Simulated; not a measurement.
How long does HSE06 take for Sn8O15Cl?

The system is a supercell of composition Sn8O15Cl with a charge of −1 per cell. A run at the HSE06 level (24 atoms, 1×1×1 shifted k mesh) needed 17 s, on 8 threads of an Arm Neoverse V2, building on an earlier run.

Cell: 24 atoms, edges of 6.827, 6.827 and 6.476 Å, angles of 90°, 12.58 Å³ per atom. Single points with forces, run with an electronic-structure code. Settings: a 1×1×1 shifted k mesh; no spin polarisation. Hardware for each run: 8 threads of an Arm Neoverse V2.

Method  Basis                         Gap (eV)  Largest force (eV/Å)  Wall time  Notes
PBE     PAW (an earlier set), 550 eV  1.63      0.026                 2.8 s
r²SCAN  PAW (an earlier set), 500 eV  1.70      0.179                 3.4 s
HSE06   PAW (an earlier set), 420 eV  2.24      0.271                 17 s       started from an earlier run; also populations and analysis of states

No ratio to PBE is drawn for r²SCAN or HSE06, since the runs differ in settings. At one k point in this cell, the results of HSE06 may be off.

The HSE06 run was launched with:
    dft run input.yaml --threads 8 --pin off --max-ram 19783MiB --backend cpu --events-out ev --progress --plain --runs-dir out

Times are wall-clock times, each measured once on a shared host, where other jobs can slow it. The program was a development build of December 2026, and later builds may differ in speed. Gaps lie between the cell's highest filled and lowest empty level on the k mesh. The 1×1×1 mesh is coarse, and a denser one would cost more. The results hold for the settings shown, and need not be converged.
